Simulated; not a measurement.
The cost of calculations on InSiNH4ClF

InSiNH4ClF (SMILES F[SiH](Cl)[NH][InH2]) has 9 atoms, and is taken here as neutral and with spin multiplicity 3, which need not be its ground state. A run at the PBE0/def2-TZVPD level (258 basis functions) took 54 s, on 2 threads of an Intel Xeon Platinum 8375C (Ice Lake). Every run below took under a minute.

Neighbour distances include: In–N 2.08 Å, Si–Cl 2.08 Å, Si–F 1.63 Å, Si–N 1.70 Å. Single point, computed with an electronic-structure code. Settings: def2-TZVPD (258 functions); unrestricted; core potential. PBE0 took 54 s on 2 threads of an Intel Xeon Platinum 8375C (Ice Lake). Result: energy −1096.45471 hartree.

Another geometry was used too. Neighbour distances include: In–N 2.07 Å, Si–Cl 2.07 Å, Si–F 1.62 Å, Si–N 1.70 Å. Single point, run with an electronic-structure code. Settings: def2-SVP (110 functions); unrestricted; no search from other starts; core potential. r²SCAN-D4 took 5.7 s on 2 threads of an Intel Xeon Platinum 8375C (Ice Lake). Result: energy −1096.37254 hartree.

The PBE0/def2-TZVPD run was launched with:
    dft run input.yaml --threads 2 --pin off --max-ram 4350MiB --events-out events.jsonl --progress --plain --runs-dir runs

Each time is the wall time of a single run on a shared host, where other jobs can slow it. The program was a development build of December 2026, and later builds may differ in speed. Unless noted, its times include a search for a lower state from other starts. The results hold for the settings shown, and need not be converged.
